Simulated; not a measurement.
# RbK2Cl3 at 2 levels of theory: results, times and hardware

The system is a periodic cell of composition RbK2Cl3. A relaxation of cell and atoms at the r²SCAN+rVV10 level (6 atoms, 6×6×2 k mesh) needed 2.2 min, on 2 threads of an Arm Neoverse V2. Every run below took under five minutes.

Starting cell: 6 atoms, edges of 4.278, 4.043 and 11.866 Å, angles of 90°, 34.20 Å³ per atom. Relaxation of cell and atoms, computed with an electronic-structure code. Settings: plane waves to 500 eV with PAW; a 6×6×2 k mesh; no spin polarisation. r²SCAN+rVV10 took 2.2 min on 2 threads of an Arm Neoverse V2. Result: relaxed volume 33.98 Å³/atom, gap 4.14 eV.

Starting cell: 6 atoms, edges of 5.179, 4.546 and 9.191 Å, angles of 90°, 90.1° and 90°, 36.07 Å³ per atom. Relaxation of cell and atoms, run with an electronic-structure code. Settings: plane waves to 420 eV with PAW; a 4×6×2 k mesh; no spin polarisation. PBEsol took 2.3 min on 2 threads of an Arm Neoverse V2. Result: relaxed volume 34.20 Å³/atom, gap 3.79 eV.

The r²SCAN+rVV10 run was launched with `dft run input.yaml --threads 2 --pin off --max-ram 2211MiB --backend cpu --events-out ev --progress --plain --runs-dir out`.

Times are wall-clock times, each measured once on a shared host, where other jobs can slow it. The program was a development build of December 2026, and later builds may differ in speed. Gaps are read on the k mesh, which can miss the band edges. The results hold for the settings shown, and need not be converged.
